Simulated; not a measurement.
# C129: results and run times by method

The system is a supercell of composition C129 with a charge of −1 per cell. A run at the HSE06 level (129 atoms, 1×1×1 shifted k mesh) took 67 s, on one NVIDIA H100 GPU and 4 threads of an AMD EPYC 7R13 (Zen 3), building on an earlier run.

Cell: 129 atoms, edges of 10.102 Å, angles of 60°, 5.65 Å³ per atom. Single points with forces, run with an electronic-structure code. Settings: spin-polarised; total moment held. Hardware for each run: one NVIDIA H100 GPU and 4 threads of an AMD EPYC 7R13 (Zen 3).
- PBE (plane waves to 420 eV with PAW (an earlier set); 2×2×2 shifted mesh; started from an earlier run; also populations, field gradients and analysis of states): 23 s; gap 0.13 eV, largest force 0.195 eV/Å, net moment 1.00 μB
- r²SCAN (plane waves to 500 eV with PAW (an earlier set); 2×2×2 shifted mesh): 11 s; gap 0.38 eV, largest force 0.650 eV/Å, net moment 1.00 μB
- HSE06 (plane waves to 420 eV with PAW (an earlier set); 1×1×1 shifted mesh; started from an earlier run; also populations, field gradients and analysis of states): 67 s; largest force 0.413 eV/Å

No ratio to PBE is drawn for r²SCAN or HSE06, since the runs differ in settings. At one k point in this cell, the results of HSE06 may be off.

Times are wall-clock times, each measured once on a shared host, where other jobs can slow it. Other jobs may have used the GPU too. The times of the program are those of a development build of December 2026. With spin, its times can include a search for a lower state. Gaps lie between the cell's highest filled and lowest empty level on the k mesh. The 1×1×1 mesh is coarse, and a denser one would cost more. Results belong to these settings; their convergence is not shown here.
